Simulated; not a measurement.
C2H8N2S at 11 levels of theory: results, times and hardware

C2H8N2S (SMILES CSC(N)N) has 13 atoms, and is taken here as neutral and with spin multiplicity 1. A run at the CCSD(T)/def2-TZVPP level (278 basis functions) took 4.4 min, on 4 threads of an Arm Neoverse V1. Every run below took under five minutes.

Neighbour distances: C–S 1.80 to 1.87 Å, C–N 1.43 Å, N–H 1.01 Å, C–H 1.09 Å. Single points, computed with an electronic-structure code. Each run used 4 threads of an Arm Neoverse V1.

Method      Basis                       Energy (hartree)  Correlation energy (hartree)  HOMO–LUMO gap (eV)  Dipole (D)  Wall time  Notes
LDA         def2-TZVPP (278 functions)  −585.78458        –                             4.69                –           1.5 s
revPBE-D4   def2-TZVPP (278 functions)  −588.70920        –                             4.82                –           2.4 s
B97M-V      def2-TZVPP (278 functions)  −588.68683        –                             5.36                –           10 s
r²SCAN-D4   def2-TZVPP (278 functions)  −588.67117        –                             5.40                1.58        6.0 s      also forces
HSE06-D4    def2-TZVPP (278 functions)  −588.43464        –                             6.19                –           3.9 s
PBE0-D4     def2-TZVPP (278 functions)  −588.45324        –                             6.97                –           3.6 s
r²SCANh-D4  def2-TZVPP (278 functions)  −588.66030        –                             6.20                –           6.0 s
PBE-QIDH    def2-TZVPP (278 functions)  −588.33324        –                             –                   –           7.5 s      9 frozen orbitals
MP2         def2-QZVPP (538 functions)  −587.94710        −1.02904                      –                   –           31 s       9 frozen orbitals
RPA@PBE     def2-TZVPP (278 functions)  −588.41103        −1.56928                      –                   –           7.0 s      9 frozen orbitals
CCSD(T)     def2-TZVPP (278 functions)  −587.94679        −1.04944                      –                   –           4.4 min    9 frozen orbitals

With matching settings and hardware, PBE-QIDH/def2-TZVPP took about 5.0 times as long as LDA/def2-TZVPP, RPA@PBE/def2-TZVPP about 4.7 times and CCSD(T)/def2-TZVPP about 180 times. No ratio to LDA/def2-TZVPP is drawn for r²SCAN-D4/def2-TZVPP or MP2/def2-QZVPP, since the runs differ in settings.

The CCSD(T)/def2-TZVPP run was launched with:
    dft run in.yaml --threads 4 --pin off --events-out ev --progress --plain --max-ram 10444MiB

Each time is the wall time of a single run on a shared host, where other jobs can slow it. The program was a development build of December 2026, and later builds may differ in speed. Unless noted, its times include a search for a lower state from other starts. The results hold for the settings shown, and need not be converged.
